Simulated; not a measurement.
# The cost of calculations on CH7GeNSi

CH7GeNSi (SMILES [CH3][GeH2][N]=[SiH2]) has 11 atoms, and is taken here as neutral and with spin multiplicity 1. A run at the r²SCAN-D4/def2-SVP level (113 basis functions) needed 2.4 s, on 2 threads of an Arm Neoverse V1.

Neighbour distances include: Ge–N 1.81 Å, Ge–C 1.97 Å, Si–N 1.61 Å, Ge–H 1.51 to 1.52 Å. Single points, computed with an electronic-structure code. Hardware for each run: 2 threads of an Arm Neoverse V1.
- r²SCAN-D4 (def2-SVP, 113 functions; no search from other starts): 2.4 s; energy −2463.01901 hartree
- HF (STO-3G, 44 functions): 0.24 s; energy −2432.52981 hartree

No ratio is drawn from the two times, since the runs differ in settings.

The r²SCAN-D4/def2-SVP run was launched with `dft run input.yaml --threads 2 --pin off --max-ram 4350MiB --events-out events.jsonl --progress --plain --runs-dir runs`.

Times are wall-clock times, each measured once on a shared host, where other jobs can slow it. The times of the program are those of a development build of December 2026. Unless noted, its times include a search for a lower state from other starts. Results belong to these settings; their convergence is not shown here.
